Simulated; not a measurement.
# What PBE and r²SCAN cost for Co2Te3

The system is a crystal of composition Co2Te3. A run at the r²SCAN level (10 atoms, 6×6×6 k mesh) finished in 70 s, on 1 thread of an AMD EPYC 7R43 (Zen 3). Every run below took under five minutes.

Starting cell: 10 atoms, space group R-3c, edges of 6.730 Å, angles of 58.4°, 20.75 Å³ per atom. Relaxation of cell and atoms, run with an electronic-structure code. Settings: plane waves to 420 eV with PAW; a 6×6×6 k mesh; no spin polarisation. PBE took 2.9 min on 1 thread of an AMD EPYC 7R43 (Zen 3). Result: relaxed volume 20.74 Å³/atom, no gap.

Another cell: 10 atoms, space group R-3c, edges of 6.734 Å, angles of 58.3°, 20.74 Å³ per atom. Single point with forces and stress, computed with an electronic-structure code. Settings: plane waves to 500 eV with PAW; a 6×6×6 k mesh; no spin polarisation. r²SCAN took 70 s on 1 thread of an AMD EPYC 7R43 (Zen 3). Result: no gap, pressure −1.0 GPa, largest force 0.113 eV/Å.

The r²SCAN run was launched with `dft run input.yaml --threads 1 --pin off --max-ram 2560MiB --backend cpu --events-out ev --progress --plain --runs-dir out`.

Each time is the wall time of a single run on a host shared with other jobs, which makes it rough. The program was a development build of December 2026, and later builds may differ in speed. The results hold for the settings shown, and need not be converged.
